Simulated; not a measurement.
# CH5AgFNSi: results and run times by method

CH5AgFNSi has 10 atoms, and is taken here as neutral and with spin multiplicity 1. A run at the r²SCAN-D4/def2-SVP level (116 basis functions) finished in 2.8 s, on 2 threads of an Arm Neoverse V2. Every run below took under ten seconds.

Neighbour distances include: Ag–Si 2.42 Å, Ag–C 2.16 Å, Si–N 1.68 Å, C–N 1.47 Å. No bond of normal length joins CH4AgNSi and HF, which come within 2.21 Å. Single points, computed with an electronic-structure code. Hardware for each run: 2 threads of an Arm Neoverse V2.

| Method | Basis | Energy (hartree) | Wall time | Notes |
| --- | --- | --- | --- | --- |
| r²SCAN-D4 | def2-SVP (116 functions) | −631.78748 | 2.8 s | no search from other starts; core potential |
| HF | STO-3G (56 functions) | −5624.15871 | 0.69 s |  |

No ratio is drawn from the two times, since the runs differ in settings.

The r²SCAN-D4/def2-SVP run was launched with `dft run input.yaml --threads 2 --pin off --max-ram 4350MiB --events-out events.jsonl --progress --plain --runs-dir runs`.

Times are wall-clock times, each measured once on a host shared with other jobs, which makes it rough. The program was a development build of December 2026, and later builds may differ in speed. Unless noted, its times include a search for a lower state from other starts. Results belong to these settings; their convergence is not shown here.
